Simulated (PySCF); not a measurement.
# How long does PBE0 take for C10H14O?

C10H14O (SMILES O=C1C2CC3CC(C2)CC1C3) has 25 atoms, and is taken here as neutral and with spin multiplicity 1. An NMR calculation at the PBE0/pcSseg-1 level (257 basis functions) needed 22 s in PySCF, on 2 threads of an AMD EPYC 9R45 (Zen 5). Every run below took under a minute.

Neighbour distances: C–O 1.21 Å, C–C 1.52 to 1.54 Å, C–H 1.10 Å. NMR calculations, run with PySCF 2.14.0 (with in-house routines). Settings: pcSseg-1 (257 functions); density fitting. Each one ran with 2 threads of an AMD EPYC 9R45 (Zen 5).
- KT2: 32 s; mean C shielding 123.7 ppm, mean H shielding 29.09 ppm, HOMO–LUMO gap 4.05 eV
- PBE0 (also field gradients): 22 s; mean C shielding 126.0 ppm, mean H shielding 29.38 ppm, HOMO–LUMO gap 6.54 eV

No cost ratio is given, since the runs differ in settings.

Each time is the wall time of a single run on a shared host, where other jobs can slow it. Results belong to these settings; their convergence is not shown here.
